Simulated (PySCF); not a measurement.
# Timings for C6H9FOSi: PBE0 and B3LYP

C6H9FOSi (SMILES C=C[SiH](C#CCF)OC) has 18 atoms, and is taken here as neutral and with spin multiplicity 1. A TDDFT calculation at the B3LYP/def2-SVPD level (262 basis functions) took 45 s in PySCF, on 1 thread of an AMD EPYC 7R43 (Zen 3). Every run below took under five minutes.

Neighbour distances include: Si–O 1.62 Å, Si–C 1.86 to 1.88 Å, C–F 1.38 Å, C–O 1.39 Å. NMR calculation with field gradients and fields on a grid, computed with PySCF 2.14.0 (with in-house routines). Settings: pcSseg-1 (205 functions); density fitting. PBE0 took 2.1 min on 1 thread of an Intel Xeon at 2.5 GHz. Result: mean C shielding 83.2 ppm, mean H shielding 26.53 ppm, HOMO–LUMO gap 7.34 eV.

Another geometry was used too. Neighbour distances include: Si–O 1.66 Å, Si–C 1.84 to 1.85 Å, C–F 1.37 Å, C–O 1.40 Å. TDDFT calculation with polarisability, computed with PySCF 2.14.0 (with in-house routines). Settings: def2-SVPD (262 functions); density fitting; continuum solvent, acetone. B3LYP (6 singlets) took 45 s on 1 thread of an AMD EPYC 7R43 (Zen 3). Result: lowest singlet excitation 5.33 eV, HOMO–LUMO gap 6.59 eV.

Times are wall-clock times, each measured once on a shared host, where other jobs can slow it. The results hold for the settings shown, and need not be converged.
